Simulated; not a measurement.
# How long does PBE0 take for GaBH2ClF?

GaBH2ClF has 6 atoms, and is taken here as neutral and with spin multiplicity 3, which need not be its ground state. A run at the PBE0/def2-TZVPD level (195 basis functions) finished in 8.1 s, on 2 threads of an Intel Xeon 6975P-C (Granite Rapids).

Neighbour distances include: Ga–Cl 2.48 Å, Ga–F 2.13 Å, B–Cl 2.02 Å, B–F 1.47 Å. Single point, computed with an electronic-structure code. Settings: def2-TZVPD (195 functions); unrestricted. PBE0 took 8.1 s on 2 threads of an Intel Xeon 6975P-C (Granite Rapids). Result: energy −2510.44784 hartree.

Another geometry was used too. Neighbour distances include: Ga–Cl 2.46 Å, Ga–F 2.22 Å, B–Cl 1.87 Å, B–F 1.50 Å. Single point, run with an electronic-structure code. Settings: def2-SVP (88 functions); unrestricted; no search from other starts. r²SCAN-D4 took 1.7 s on 2 threads of an Intel Xeon 6975P-C (Granite Rapids). Result: energy −2510.32801 hartree.

The PBE0/def2-TZVPD run was launched with `dft run input.yaml --threads 2 --pin off --max-ram 4350MiB --events-out events.jsonl --progress --plain --runs-dir runs`.

Each time is the wall time of a single run on a shared host, where other jobs can slow it. The times of the program are those of a development build of December 2026. Unless noted, its times include a search for a lower state from other starts. Results belong to these settings; their convergence is not shown here.
